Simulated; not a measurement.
# What HF and r²SCAN cost for CH3AlIn

CH3AlIn (SMILES [AlH2][CH][In]) has 6 atoms, and is taken here as neutral and with spin multiplicity 2. A run at the r²SCAN-D4/def2-SVP level (73 basis functions) took 3.9 s, on 1 thread of an Intel Xeon Platinum 8259CL (Cascade Lake). Every run below took under ten seconds.

Neighbour distances: In–C 2.33 Å, Al–C 1.94 Å, Al–H 1.56 to 1.57 Å, C–H 1.12 Å. Single points, run with an electronic-structure code. Settings: unrestricted. Each run used 1 thread of an Intel Xeon Platinum 8259CL (Cascade Lake).

| Method | Basis | Energy (hartree) | Wall time | Notes |
| --- | --- | --- | --- | --- |
| r²SCAN-D4 | def2-SVP (73 functions) | −472.29573 | 3.9 s | no search from other starts; core potential |
| HF | STO-3G (44 functions) | −5960.91739 | 5.4 s |  |

No cost ratio is given, since the runs differ in settings.

The r²SCAN-D4/def2-SVP run was launched with `dft run input.yaml --threads 1 --pin off --max-ram 2610MiB --events-out events.jsonl --progress --plain --runs-dir runs`.

Times are wall-clock times, each measured once on a host shared with other jobs, which makes it rough. The program was a development build of December 2026, and later builds may differ in speed. Unless noted, its times include a search for a lower state from other starts. Results belong to these settings; their convergence is not shown here.
